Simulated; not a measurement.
# C5H11AlS at 3 levels of theory: results, times and hardware

C5H11AlS (SMILES C[CH]1CCC[S][AlH]1) has 18 atoms, and is taken here as neutral and with spin multiplicity 1. A run at the CCSD(T)/def2-SVP level (161 basis functions) needed 38 s, on 4 threads of an Arm Neoverse V2. Every run below took under a minute.

Neighbour distances include: Al–S 2.18 Å, C–S 1.87 Å, Al–C 1.98 Å, C–C 1.53 to 1.55 Å. Single points, run with an electronic-structure code. Hardware for each run: 4 threads of an Arm Neoverse V2.

| Method | Basis | Energy (hartree) | Correlation energy (hartree) | Wall time | Notes |
| --- | --- | --- | --- | --- | --- |
| MP2 | def2-TZVPP (393 functions) | −836.43349 | −1.11753 | 12 s | 15 frozen orbitals |
| CCSD(T) | def2-SVP (161 functions) | −835.90386 | −1.01906 | 38 s | 15 frozen orbitals |

No ratio is drawn from the two times, since the runs differ in settings.

Another geometry was used too. Neighbour distances include: Al–S 2.19 Å, C–S 1.86 Å, Al–C 2.01 Å, C–C 1.53 to 1.55 Å. Single point, computed with an electronic-structure code. Settings: def2-SVP (161 functions); no search from other starts. r²SCAN-D4 took 2.4 s on 4 threads of an Arm Neoverse V2. Result: energy −837.28927 hartree.

The CCSD(T)/def2-SVP run was launched with `dft run input.yaml --threads 4 --pin off --max-ram 7830MiB --events-out events.jsonl --progress --plain --runs-dir runs`.

Each time is the wall time of a single run on a shared host, where other jobs can slow it. The program was a development build of December 2026, and later builds may differ in speed. Unless noted, its times include a search for a lower state from other starts. Results belong to these settings; their convergence is not shown here.
